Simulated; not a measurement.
# C3H2MgO: results and run times by method

C3H2MgO has 7 atoms, and is taken here as neutral and with spin multiplicity 1. A run at the r²SCAN-D4/def2-SVP level (84 basis functions) finished in 1.6 s, on 1 thread of an Intel Xeon Platinum 8488C (Sapphire Rapids). Every run below took under ten seconds.

Neighbour distances include: Mg–C 2.09 to 2.52 Å, C–O 1.18 Å, C–C 1.29 to 1.33 Å, Mg–H 1.62 Å. Single points, computed with an electronic-structure code. Each one ran with 1 thread of an Intel Xeon Platinum 8488C (Sapphire Rapids).

| Method | Basis | Energy (hartree) | Wall time | Notes |
| --- | --- | --- | --- | --- |
| r²SCAN-D4 | def2-SVP (84 functions) | −390.36581 | 1.6 s | no search from other starts |
| HF | STO-3G (31 functions) | −384.16065 | 0.16 s |  |

No ratio is drawn from the two times, since the runs differ in settings.

The r²SCAN-D4/def2-SVP run was launched with `dft run input.yaml --threads 1 --pin off --max-ram 2610MiB --events-out events.jsonl --progress --plain --runs-dir runs`.

Times are wall-clock times, each measured once on a host shared with other jobs, which makes it rough. The program was a development build of December 2026, and later builds may differ in speed. Unless noted, its times include a search for a lower state from other starts. The results hold for the settings shown, and need not be converged.
